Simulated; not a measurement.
# K3SbS4: results and run times by method

The system is a crystal of composition K3SbS4. A run at the HSE06 level (8 atoms, 4×4×4 k mesh) needed 94 s, on 4 threads of an Arm Neoverse V1.

Cell: 8 atoms, space group I-43m, edges of 6.711 Å, angles of 109.5°, 29.08 Å³ per atom. Single points with forces, stress and bands on a path, run with an electronic-structure code. Settings: no spin polarisation. Hardware for each run: 4 threads of an Arm Neoverse V1.
- PBE (plane waves to 420 eV with PAW; 6×6×6 mesh; also fields on a grid): 10 s; gap 2.24 eV, pressure 1.2 GPa, largest force 0.243 eV/Å
- r²SCAN (plane waves to 500 eV with PAW; 6×6×6 mesh): 9.6 s; gap 2.66 eV, pressure 0.0 GPa, largest force 0.000 eV/Å
- HSE06 (plane waves to 420 eV with PAW; 4×4×4 mesh; also fields on a grid): 94 s; gap 3.36 eV, pressure 0.1 GPa, largest force 0.181 eV/Å
- PBE0 (plane waves to 420 eV with PAW; 4×4×4 mesh): 94 s; gap 4.07 eV, pressure 0.0 GPa, largest force 0.201 eV/Å

No ratio to PBE is drawn for r²SCAN, HSE06 or PBE0, since the runs differ in settings.

Starting cell: 8 atoms, space group I-43m, edges of 6.806 Å, angles of 109.5°, 30.34 Å³ per atom. Relaxation of cell and atoms, computed with an electronic-structure code. Settings: plane waves to 500 eV with PAW; a 4×4×4 k mesh; no spin polarisation. r²SCAN took 20 s on 4 threads of an Arm Neoverse V1. Result: relaxed volume 29.08 Å³/atom, gap 2.66 eV.

The HSE06 run was launched with `dft run input.yaml --threads 4 --pin off --max-ram 5529MiB --backend cpu --events-out ev --progress --plain --runs-dir out`.

Times are wall-clock times, each measured once on a shared host, where other jobs can slow it. The program was a development build of December 2026, and later builds may differ in speed. Gaps are read on the k mesh, which can miss the band edges. Results belong to these settings; their convergence is not shown here.
